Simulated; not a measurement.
# The cost of calculations on C3H9BClP

C3H9BClP (SMILES C=C[BH-]([PH3+])CCl) has 15 atoms, and is taken here as neutral and with spin multiplicity 1. A run at the CCSD(T)/def2-SVP level (137 basis functions) took 17 s, on 4 threads of an Arm Neoverse V1.

Neighbour distances include: C–Cl 1.83 Å, B–P 1.99 Å, C–C 1.34 Å, B–C 1.60 to 1.61 Å. Single points, computed with an electronic-structure code. Hardware for each run: 4 threads of an Arm Neoverse V1.
- MP2 (def2-TZVPP, 334 functions; 14 frozen orbitals): 8.1 s; energy −944.78263 hartree, correlation energy −0.97865 hartree
- CCSD(T) (def2-SVP, 137 functions; 14 frozen orbitals): 17 s; energy −944.25500 hartree, correlation energy −0.88444 hartree

No cost ratio is given, since the runs differ in settings.

Another geometry was used too. Neighbour distances include: C–Cl 1.79 Å, B–P 1.97 Å, C–C 1.33 Å, B–C 1.61 to 1.64 Å. Single point, computed with an electronic-structure code. Settings: def2-SVP (137 functions); no search from other starts. r²SCAN-D4 took 1.9 s on 4 threads of an Arm Neoverse V1. Result: energy −945.58837 hartree.

The CCSD(T)/def2-SVP run was launched with `dft run input.yaml --threads 4 --pin off --max-ram 7830MiB --events-out events.jsonl --progress --plain --runs-dir runs`.

Each time is the wall time of a single run on a shared host, where other jobs can slow it. The program was a development build of December 2026, and later builds may differ in speed. Unless noted, its times include a search for a lower state from other starts. Results belong to these settings; their convergence is not shown here.
